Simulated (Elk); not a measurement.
**KF: density, localisation and related maps**

Input

```
tasks
  0
  110
  115
  10
  21
  195
  25
  33
  43
  53

xctype
  20

rgkmax
  8.0

gmaxvr
  16.0

lmaxapw
  10

lmaxo
  7

lmaxi
  3

nrmtscf
  2.0

nempty
  8

epspot
  1e-06

epsengy
  1e-05

maxscl
  120

hmaxvr
  6.0

lradstp
  4

swidth
  0.0005

tforce
  .true.

sppath
  './'

avec
  6.15853240248 0.00000000000 0.00000000000
  0.00000000000 6.15853240248 0.00000000000
  0.00000000000 0.00000000000 6.15853240248

atoms
  2
  'K.in'
  1
  0.000000000000 0.000000000000 0.000000000000   0.000 0.000 0.000
  'F.in'
  1
  0.500000000000 0.500000000000 0.500000000000   0.000 0.000 0.000

ngridk
  7 7 7

wplot
  120 100 1
  -0.55 0.3

plot1d
  8 110
  0.0000000000 0.0000000000 0.0000000000
  0.0000000000 0.5000000000 0.0000000000
  0.5000000000 0.5000000000 0.0000000000
  0.0000000000 0.0000000000 0.0000000000
  0.5000000000 0.5000000000 0.5000000000
  0.0000000000 0.5000000000 0.0000000000
  0.5000000000 0.5000000000 0.5000000000
  0.5000000000 0.5000000000 0.0000000000

plot3d
  0 0 0
  1 0 0
  0 1 0
  0 0 1
  17 17 17

vklem
  0.0000000000 0.0000000000 0.0000000000
```

Command:

```sh
OMP_NUM_THREADS=1 elk
```

Below, planes, directions and counts refer to the conventional cell (a = 3.26 Å, b = 3.26 Å, c = 3.26 Å, α = 90.00°, β = 90.00°, γ = 90.00°).

Space group Pm-3m.

All numbers below come from DFT, PBE, all-electron APW+lo, Dirac cores, scalar-relativistic bands in Elk 11.2.3 (patched build).

[The picture that belongs here is missing.]

Figure 1. (a) total electron density; (b) ELF on the (101̄) plane of the conventional cell. Grey discs cover the atomic cores in the ELF map.

Read the bonding off the picture.

Answer.
- The plane passes through K and F nuclei.
- K–F (2.82 Å): ρ at the midpoint is about 0.09 e/Å³; the ELF is about 0 at the midpoint; a closed-shell, largely ionic contact.
- Between the atoms the lowest density in this plane is 0.03 e/Å³.

[The picture that belongs here is missing.]

Figure 2. Isosurface of the ELF at 0.7 (yellow), seen along the a axis. Core shells and regions of very low density are left out. Sticks mark near contacts.

Describe the localisation domains.

Answer. At this value the surface marks out one region wrapped around F (its valence shell), counted in one cell of 2 atoms. Regions shared between cells count once.

Metal or insulator at this level of theory?

Answer. It is gapped, with a Kohn–Sham gap of 6.3 eV on the k-point mesh (the band edges may lie off the mesh, which would make the gap smaller).

Timing: the Elk run behind this (2 atoms in its input) took 34 s (wall time) on one thread (processor not recorded).
